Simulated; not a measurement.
# How long does CCSD(T) take for CH6BeSeSi?

CH6BeSeSi (SMILES [CH3][Be][SiH2][SeH]) has 10 atoms, and is taken here as neutral and with spin multiplicity 1. A run at the CCSD(T)/def2-SVP level (103 basis functions) took 8.4 s, on 2 threads of an Arm Neoverse V1. Every run below took under ten seconds.

Neighbour distances include: Si–Se 2.32 Å, Be–Si 2.18 Å, Be–C 1.67 Å, Se–H 1.47 Å. Single points, run with an electronic-structure code. Each one ran with 2 threads of an Arm Neoverse V1.
- MP2 (def2-TZVPP, 224 functions; 15 frozen orbitals): 4.8 s; energy −2745.47054 hartree, correlation energy −0.64624 hartree
- CCSD(T) (def2-SVP, 103 functions; 15 frozen orbitals): 8.4 s; energy −2744.93439 hartree, correlation energy −0.57260 hartree

No cost ratio is given, since the runs differ in settings.

The CCSD(T)/def2-SVP run was launched with `dft run input.yaml --threads 2 --pin off --max-ram 4350MiB --events-out events.jsonl --progress --plain --runs-dir runs`.

Times are wall-clock times, each measured once on a host shared with other jobs, which makes it rough. The times of the program are those of a development build of December 2026. Unless noted, its times include a search for a lower state from other starts. The results hold for the settings shown, and need not be converged.
